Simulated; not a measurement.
How long does r²SCAN take for C8H8O?

C8H8O (SMILES C=C1C=C(C=O)C(=C)C1) has 17 atoms, and is taken here as neutral and with spin multiplicity 1. A run at the r²SCAN-D4/def2-SVP level (166 basis functions) took 1.7 s, on 4 threads of an Intel Xeon Platinum 8488C (Sapphire Rapids). Every run below took under ten seconds.

Neighbour distances: C–O 1.21 Å, C–C 1.33 to 1.51 Å, C–H 1.08 to 1.11 Å. Single points, run with an electronic-structure code. Hardware for each run: 4 threads of an Intel Xeon Platinum 8488C (Sapphire Rapids).

Method     Basis                     Energy (hartree)  Wall time  Notes
r²SCAN-D4  def2-SVP (166 functions)  −384.32634        1.7 s      no search from other starts
HF         STO-3G (53 functions)     −377.62735        0.28 s

No cost ratio is given, since the runs differ in settings.

The r²SCAN-D4/def2-SVP run was launched with:
    dft run input.yaml --threads 4 --pin off --max-ram 8700MiB --events-out events.jsonl --progress --plain --runs-dir runs

Times are wall-clock times, each measured once on a host shared with other jobs, which makes it rough. The times of the program are those of a development build of December 2026. Unless noted, its times include a search for a lower state from other starts. The results hold for the settings shown, and need not be converged.
